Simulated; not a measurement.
# What HF and r²SCAN cost for CH5AlCaO

CH5AlCaO (SMILES C[O][AlH][CaH]) has 9 atoms, and is taken here as neutral and with spin multiplicity 1. A run at the r²SCAN-D4/def2-SVP level (95 basis functions) needed 1.6 s, on 2 threads of an Arm Neoverse V2. Every run below took under ten seconds.

Neighbour distances include: Ca–Al 2.71 Å, Al–O 1.67 Å, C–O 1.40 Å, Ca–H 1.83 Å. Single points, computed with an electronic-structure code. Hardware for each run: 2 threads of an Arm Neoverse V2.
- r²SCAN-D4 (def2-SVP, 95 functions; no search from other starts): 1.6 s; energy −1035.92937 hartree
- HF (STO-3G, 37 functions): 0.12 s; energy −1023.04493 hartree

No cost ratio is given, since the runs differ in settings.

The r²SCAN-D4/def2-SVP run was launched with `dft run input.yaml --threads 2 --pin off --max-ram 4350MiB --events-out events.jsonl --progress --plain --runs-dir runs`.

Each time is the wall time of a single run on a shared host, where other jobs can slow it. The times of the program are those of a development build of December 2026. Unless noted, its times include a search for a lower state from other starts. Results belong to these settings; their convergence is not shown here.
